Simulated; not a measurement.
The cost of calculations on GeNHOBr

GeNHOBr (SMILES [O-][NH+]=[Ge-][Br]) has 5 atoms, and is taken here with a charge of −1 and with spin multiplicity 1. A run at the r²SCAN-D4/def2-SVPD level (130 basis functions) took 1.9 s, on 2 threads of an Arm Neoverse V2. Every run below took under ten seconds.

Neighbour distances: Ge–Br 2.46 Å, Ge–N 1.77 Å, N–O 1.34 Å, N–H 1.03 Å. Single points, computed with an electronic-structure code. Hardware for each run: 2 threads of an Arm Neoverse V2.

Method     Basis                      Energy (hartree)  Wall time  Notes
r²SCAN-D4  def2-SVPD (130 functions)  −4781.04669       1.9 s      no search from other starts
HF         STO-3G (47 functions)      −4724.40597       0.24 s

No ratio is drawn from the two times, since the runs differ in settings.

The r²SCAN-D4/def2-SVPD run was launched with:
    dft run input.yaml --threads 2 --pin off --max-ram 4350MiB --events-out events.jsonl --progress --plain --runs-dir runs

Each time is the wall time of a single run on a host shared with other jobs, which makes it rough. The program was a development build of December 2026, and later builds may differ in speed. Unless noted, its times include a search for a lower state from other starts. Results belong to these settings; their convergence is not shown here.
